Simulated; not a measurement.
# C2H4FN at 11 levels of theory: results, times and hardware

C2H4FN (SMILES NC=CF) has 8 atoms, and is taken here as neutral and with spin multiplicity 1. A run at the CCSD(T)/def2-TZVPP level (180 basis functions) needed 40 s, on 2 threads of an Arm Neoverse V2. Every run below took under a minute.

Neighbour distances include: C–F 1.35 Å, C–N 1.38 Å, C–C 1.33 Å, N–H 1.01 Å. Single points, computed with an electronic-structure code. Each run used 2 threads of an Arm Neoverse V2.

| Method | Basis | Energy (hartree) | Correlation energy (hartree) | HOMO–LUMO gap (eV) | Dipole (D) | Wall time | Notes |
| --- | --- | --- | --- | --- | --- | --- | --- |
| BLYP-D4 | def2-TZVPP (180 functions) | −233.23467 | – | 4.76 | – | 1.6 s |  |
| revPBE-D4 | def2-TZVPP (180 functions) | −233.22586 | – | 4.89 | – | 1.6 s |  |
| B97M-V | def2-TZVPP (180 functions) | −233.23606 | – | 5.44 | – | 7.0 s |  |
| r²SCAN-D4 | def2-TZVPP (180 functions) | −233.16273 | – | 5.45 | 1.97 | 3.5 s | also forces |
| HSE06-D4 | def2-TZVPP (180 functions) | −233.01971 | – | 6.26 | – | 1.9 s |  |
| PBE0-D4 | def2-TZVPP (180 functions) | −233.03125 | – | 7.03 | – | 2.0 s |  |
| ωB97X-V | def2-TZVPP (180 functions) | −233.20476 | – | 11.30 | – | 5.5 s |  |
| B2PLYP | def2-TZVPP (180 functions) | −233.11413 | – | – | – | 3.2 s | 4 frozen orbitals |
| MP2 | def2-QZVPP (348 functions) | −232.86997 | −0.84201 | – | – | 11 s | 4 frozen orbitals |
| RPA@PBE | def2-TZVPP (180 functions) | −233.20351 | −1.23046 | – | – | 3.3 s | 4 frozen orbitals |
| CCSD(T) | def2-TZVPP (180 functions) | −232.85152 | −0.83453 | – | – | 40 s | 4 frozen orbitals |

With matching settings and hardware, B2PLYP/def2-TZVPP took about 2.0 times as long as BLYP-D4/def2-TZVPP, RPA@PBE/def2-TZVPP about 2.1 times and CCSD(T)/def2-TZVPP about 26 times. No ratio to BLYP-D4/def2-TZVPP is drawn for r²SCAN-D4/def2-TZVPP or MP2/def2-QZVPP, since the runs differ in settings.

The CCSD(T)/def2-TZVPP run was launched with `dft run in.yaml --threads 2 --pin off --events-out ev --progress --plain --max-ram 4352MiB`.

Times are wall-clock times, each measured once on a host shared with other jobs, which makes it rough. The times of the program are those of a development build of December 2026. Unless noted, its times include a search for a lower state from other starts. Results belong to these settings; their convergence is not shown here.
